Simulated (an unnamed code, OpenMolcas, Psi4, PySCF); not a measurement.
The cost of calculations on C2H5AlO

C2H5AlO (SMILES [CH3][Al]1[CH2][O]1) has 9 atoms, and is taken here as neutral and with spin multiplicity 1. A run at the CCSD(T)/def2-TZVPP level (205 basis functions) finished in 49 s in the unnamed code, on 2 threads of an Arm Neoverse V2.

Neighbour distances: Al–O 1.71 Å, Al–C 1.88 to 1.93 Å, C–O 1.49 Å, C–H 1.09 Å. Single points, computed with the unnamed code. Each run used 2 threads of an Arm Neoverse V2.

Method     Basis                       Energy (hartree)  Correlation energy (hartree)  HOMO–LUMO gap (eV)  Dipole (D)  Wall time  Notes
LDA        def2-TZVPP (205 functions)  −394.58922        –                             3.51                –           1.1 s
revPBE-D4  def2-TZVPP (205 functions)  −396.84342        –                             3.55                –           1.6 s
B97M-V     def2-TZVPP (205 functions)  −396.84695        –                             3.90                –           8.5 s
r²SCAN-D4  def2-TZVPP (205 functions)  −396.81520        –                             4.09                3.19        4.0 s      also forces
BHLYP-D4   def2-TZVPP (205 functions)  −396.84211        –                             7.37                –           2.2 s
HSE06-D4   def2-TZVPP (205 functions)  −396.62148        –                             4.77                –           2.4 s
PBE0-D4    def2-TZVPP (205 functions)  −396.63592        –                             5.53                –           2.3 s
PBE-QIDH   def2-TZVPP (205 functions)  −396.51967        –                             –                   –           4.2 s      8 frozen orbitals
MP2        def2-QZVPP (391 functions)  −396.19016        −0.70659                      –                   –           14 s       8 frozen orbitals
RPA@PBE    def2-TZVPP (205 functions)  −396.50286        −1.07992                      –                   –           7.0 s      8 frozen orbitals
CCSD(T)    def2-TZVPP (205 functions)  −396.18430        −0.71535                      –                   –           49 s       8 frozen orbitals

On like hardware and at like settings, PBE-QIDH/def2-TZVPP took about 4.0 times as long as LDA/def2-TZVPP, RPA@PBE/def2-TZVPP about 6.7 times and CCSD(T)/def2-TZVPP about 46 times. No ratio to LDA/def2-TZVPP is drawn for r²SCAN-D4/def2-TZVPP or MP2/def2-QZVPP, since the runs differ in settings.

Neighbour distances: Al–O 1.71 Å, Al–C 1.88 to 1.93 Å, C–O 1.49 Å, C–H 1.09 Å. Single points, computed with Psi4 1.11. Settings: 6-31G* (70 functions).

Method   Energy (hartree)  Correlation energy (hartree)  HOMO–LUMO gap (eV)  Dipole (D)  Hardware                                       Notes
PBE      −396.49823        –                             3.61                2.88        1 thread, AMD EPYC 7R43 (Zen 3)                also forces
r²SCAN   −396.71078        –                             4.15                3.05        1 thread, AMD EPYC 7R43 (Zen 3)                also forces
HF       −395.37333        –                             11.26               3.72        1 thread, AMD EPYC 7R43 (Zen 3)                also forces
PBE0     −396.53384        –                             5.67                3.17        1 thread, AMD EPYC 7R43 (Zen 3)                also forces
B2PLYP   −396.53697        –                             –                   –           1 thread, AMD EPYC 7R43 (Zen 3)                8 frozen orbitals; density fitting for correlation
MP2      −395.86741        −0.49408                      –                   –           1 thread, AMD EPYC 7R43 (Zen 3)                8 frozen orbitals
MP3      −395.88872        −0.51539                      –                   –           1 thread, Intel Xeon 6975P-C (Granite Rapids)  8 frozen orbitals
CCSD(T)  −395.91583        −0.54250                      –                   –           1 thread, AMD EPYC 7R43 (Zen 3)                8 frozen orbitals

MP2 gives 91 % of the correlation energy of CCSD(T).

The geometry is the same as just above. Single points, run with PySCF 2.14.0. Settings: 6-31G* (70 functions).

Method   Energy (hartree)  Correlation energy (hartree)  HOMO–LUMO gap (eV)  Dipole (D)  Hardware                                                Notes
PBE      −396.49823        –                             3.61                2.88        1 thread, Intel Xeon at 2.7 GHz
r²SCAN   −396.71080        –                             4.15                3.05        1 thread, Intel Xeon at 2.7 GHz
PBE0     −396.53384        –                             5.67                3.17        1 thread, Intel Xeon at 2.7 GHz
B2PLYP   −396.53699        –                             –                   –           1 thread, Intel Xeon at 2.7 GHz                         8 frozen orbitals
MP2      −395.86741        −0.49408                      –                   –           1 thread, Intel Xeon at 2.5 GHz (Skylake/Cascade Lake)  8 frozen orbitals; also forces
CCSD(T)  −395.91583        −0.54250                      –                   –           1 thread, Intel Xeon at 2.7 GHz                         8 frozen orbitals

MP2 gives 91 % of the correlation energy of CCSD(T).

The geometry is the same as just above. Single points, run with OpenMolcas 26.06. Settings: 6-31G* (70 functions). Hardware for each run: 1 thread of an Intel Xeon Platinum 8259CL (Cascade Lake).

Method   Energy (hartree)  Correlation energy (hartree)  HOMO–LUMO gap (eV)  Dipole (D)  Notes
PBE      −396.49823        –                             3.61                2.88        also forces
r²SCAN   −396.71080        –                             4.15                3.05        also forces
HF       −395.37333        –                             11.26               3.72        also forces
B3LYP    −396.84998        –                             5.19                3.12        also forces
B2PLYP   −396.53699        –                             –                   –           8 frozen orbitals
MP2      −395.86741        −0.49408                      –                   –           8 frozen orbitals
CCSD(T)  −395.91583        −0.54250                      –                   –           8 frozen orbitals

MP2 gives 91 % of the correlation energy of CCSD(T).

The CCSD(T)/def2-TZVPP run was launched with:
    dft run in.yaml --threads 2 --pin off --events-out ev --progress --plain --max-ram 4352MiB

Times are wall-clock times, each measured once on a host shared with other jobs, which makes it rough. The times of the unnamed code are those of a development build of December 2026. Unless noted, its times include a search for a lower state from other starts. Results belong to these settings; their convergence is not shown here.
